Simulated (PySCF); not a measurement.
The cost of calculations on C4H8GeSSi

C4H8GeSSi (SMILES C[C](=S)[GeH2][C]#C[SiH3]) has 15 atoms, and is taken here as neutral and with spin multiplicity 1. A TDDFT calculation at the B3LYP/def2-SVPD level (233 basis functions) took 1.8 min in PySCF, on 1 thread of an Arm Neoverse N1.

Neighbour distances include: Ge–C 1.90 to 1.98 Å, C–S 1.62 Å, Si–C 1.85 Å, C–C 1.21 to 1.48 Å. TDDFT calculation with polarisability and fields on a grid, run with PySCF 2.14.0 (with in-house routines). Settings: def2-SVPD (233 functions); density fitting. B3LYP (8 singlets and 3 triplets) took 1.8 min on 1 thread of an Arm Neoverse N1. Result: lowest singlet excitation 2.17 eV, HOMO–LUMO gap 3.52 eV.

The geometry is the same as above. NMR calculation with field gradients and a triplet excitation, computed with PySCF 2.14.0 (with in-house routines). Settings: pcSseg-1 (197 functions); density fitting. PBE0 took 73 s on 1 thread of an Arm Neoverse N1. Result: mean C shielding 37.4 ppm, mean H shielding 27.55 ppm, HOMO–LUMO gap 3.95 eV.

Each time is the wall time of a single run on a host shared with other jobs, which makes it rough. The results hold for the settings shown, and need not be converged.
